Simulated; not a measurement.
# Timings for CH5FNSTa: LC-ωPBE and MP2

CH5FNSTa (SMILES [CH3][Ta]([NH2])([F])=[S]) has 10 atoms, and is taken here as neutral and with spin multiplicity 3, which need not be its ground state. A run at the MP2/x2c-TZVPPall level (302 basis functions) finished in 6.1 min, on 4 threads of an Intel Xeon 6975P-C (Granite Rapids). Every run below took under ten minutes.

Neighbour distances include: Ta–S 2.16 Å, Ta–F 1.88 Å, Ta–N 1.95 Å, Ta–C 2.14 Å. Single points, computed with an electronic-structure code. Each run used 4 threads of an Intel Xeon 6975P-C (Granite Rapids).
- LC-ωPBE (ANO-RCC-VTZP, 298 functions; restricted open-shell; also forces): 8.0 min; energy −16201.86654 hartree, dipole 2.20 D
- MP2 (x2c-TZVPPall, 302 functions; 31 frozen orbitals; unrestricted; scalar-relativistic): 6.1 min; energy −16196.80208 hartree, correlation energy −1.33755 hartree

No cost ratio is given, since the runs differ in settings.

The MP2/x2c-TZVPPall run was launched with `dft run in.yaml --threads 4 --pin off --events-out ev --progress --plain --max-ram 10444MiB`.

Each time is the wall time of a single run on a shared host, where other jobs can slow it. The program was a development build of December 2026, and later builds may differ in speed. Unless noted, its times include a search for a lower state from other starts. The results hold for the settings shown, and need not be converged.
